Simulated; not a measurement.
# How long does CCSD(T) take for C6H15NSi?

C6H15NSi has 23 atoms, and is taken here with a charge of +1 and with spin multiplicity 2. A run at the CCSD(T)/def2-TZVPP level (469 basis functions) finished in 5.7 min, on one NVIDIA H100 GPU and 4 threads of an AMD EPYC 7R13 (Zen 3).

Neighbour distances include: Si–N 1.72 Å, C–N 1.46 Å, C–C 1.32 to 1.53 Å, Si–H 1.49 to 1.50 Å. Single points, run with an electronic-structure code. Settings: unrestricted. Hardware for each run: one NVIDIA H100 GPU and 4 threads of an AMD EPYC 7R13 (Zen 3).

| Method | Basis | Energy (hartree) | Correlation energy (hartree) | Wall time | Notes |
| --- | --- | --- | --- | --- | --- |
| PBE-D4 | def2-TZVPP (469 functions) | −581.18049 | – | 6.5 s |  |
| r²SCAN-D4 | def2-TZVPP (469 functions) | −581.51770 | – | 7.0 s |  |
| B3LYP-D4 | def2-TZVPP (469 functions) | −581.78274 | – | 7.5 s |  |
| PBE0-D4 | def2-TZVPP (469 functions) | −581.24963 | – | 6.5 s |  |
| ωB97M-V | def2-TZVPP (469 functions) | −581.53121 | – | 12 s |  |
| B2PLYP | def2-TZVPP (469 functions) | −581.31862 | – | 11 s | 12 frozen orbitals |
| MP2 | def2-QZVPP (919 functions) | −580.58765 | −1.39651 | 43 s | 12 frozen orbitals |
| CCSD(T) | def2-TZVPP (469 functions) | −580.63441 | −1.46615 | 5.7 min | 12 frozen orbitals |

No ratio to PBE-D4/def2-TZVPP is drawn for the higher levels, because of different settings or searches for a lower state.

The CCSD(T)/def2-TZVPP run was launched with `dft run in.yaml --threads 4 --pin off --events-out ev --progress --plain --max-ram 66560MiB --backend cuda --devices 0, --max-vram 37GiB`.

Times are wall-clock times, each measured once on a host shared with other jobs, which makes it rough. Other jobs may have used the GPU too. The times of the program are those of a development build of December 2026. Unless noted, its times include a search for a lower state from other starts. The results hold for the settings shown, and need not be converged.
